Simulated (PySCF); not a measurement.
# Timings for C3H8OSSi: OPBE and PBE0

C3H8OSSi (SMILES C=CO[SiH2]SC) has 14 atoms, and is taken here as neutral and with spin multiplicity 1. An NMR calculation at the PBE0/6-311+G(2d,p) level (226 basis functions) took 25 s in PySCF, on 1 thread of an Arm Neoverse V2. Every run below took under a minute.

Neighbour distances include: Si–S 2.12 Å, Si–O 1.62 Å, C–S 1.82 Å, C–O 1.34 Å. NMR calculations, run with PySCF 2.14.0 (with in-house routines). Settings: density fitting. Hardware for each run: 1 thread of an Arm Neoverse V2.
- OPBE (def2-TZVP, 246 functions; also field gradients, a triplet excitation and fields on a grid): 56 s; mean C shielding 108.7 ppm, mean H shielding 27.65 ppm, HOMO–LUMO gap 4.86 eV
- PBE0 (6-311+G(2d,p), 226 functions; continuum solvent, tetrahydrofuran): 25 s; mean C shielding 104.0 ppm, mean H shielding 27.65 ppm, HOMO–LUMO gap 6.67 eV

No ratio is drawn from the two times, since the runs differ in settings.

Times are wall-clock times, each measured once on a shared host, where other jobs can slow it. Results belong to these settings; their convergence is not shown here.
